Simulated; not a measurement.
Timings for CH3F3OSi: PBE, CCSD(T) and more

CH3F3OSi has 9 atoms, and is taken here as neutral and with spin multiplicity 1. A run at the CCSD(T)/def2-TZVPP level (239 basis functions) finished in 67 s, on 8 threads of a virtual AMD Turin. Every run below took under five minutes.

Neighbour distances: Si–F 1.57 Å, Si–O 1.60 Å, C–O 1.42 Å, C–H 1.09 Å. The geometry need not be a minimum. Single points, run with an electronic-structure code. Hardware for each run: 8 threads of a virtual AMD Turin.

Method     Basis                       Energy (hartree)  Correlation energy (hartree)  HOMO–LUMO gap (eV)  Wall time  Notes
BLYP-D4    def2-TZVPP (239 functions)  −704.56466        –                             –                   1.3 s
PBE-D4     def2-TZVPP (239 functions)  −704.04062        –                             –                   1.2 s
B97M-V     def2-TZVPP (239 functions)  −704.40489        –                             –                   3.2 s
r²SCAN-D4  def2-TZVPP (239 functions)  −704.40529        –                             –                   1.8 s
HF         STO-3G (37 functions)       −692.80578        –                             –                   0.30 s
B3LYP-D4   def2-TZVPP (239 functions)  −704.64032        –                             –                   1.6 s
PBE0-D4    def2-TZVPP (239 functions)  −704.07583        –                             10.19               1.8 s
ωB97M-V    def2-TZVPP (239 functions)  −704.48322        –                             –                   3.4 s
B2PLYP     def2-TZVPP (239 functions)  −704.25695        –                             –                   3.0 s      10 frozen orbitals
MP2        def2-QZVPP (445 functions)  −703.60151        −1.37420                      –                   9.5 s      10 frozen orbitals
RPA@PBE    def2-TZVPP (239 functions)  −704.04137        −1.91930                      –                   2.7 s      10 frozen orbitals
CCSD(T)    def2-TZVPP (239 functions)  −703.51303        −1.31624                      –                   67 s       10 frozen orbitals

With matching settings and hardware, B2PLYP/def2-TZVPP took about 2.5 times as long as PBE-D4/def2-TZVPP, RPA@PBE/def2-TZVPP about 2.2 times and CCSD(T)/def2-TZVPP about 55 times. No ratio to PBE-D4/def2-TZVPP is drawn for MP2/def2-QZVPP, since the runs differ in settings.

The CCSD(T)/def2-TZVPP run was launched with:
    dft run in.yaml --threads 8 --pin off --events-out ev --progress --plain --max-ram 19148MiB

Each time is the wall time of a single run on a shared host, where other jobs can slow it. The times of the program are those of a development build of December 2026. Unless noted, its times include a search for a lower state from other starts. The results hold for the settings shown, and need not be converged.
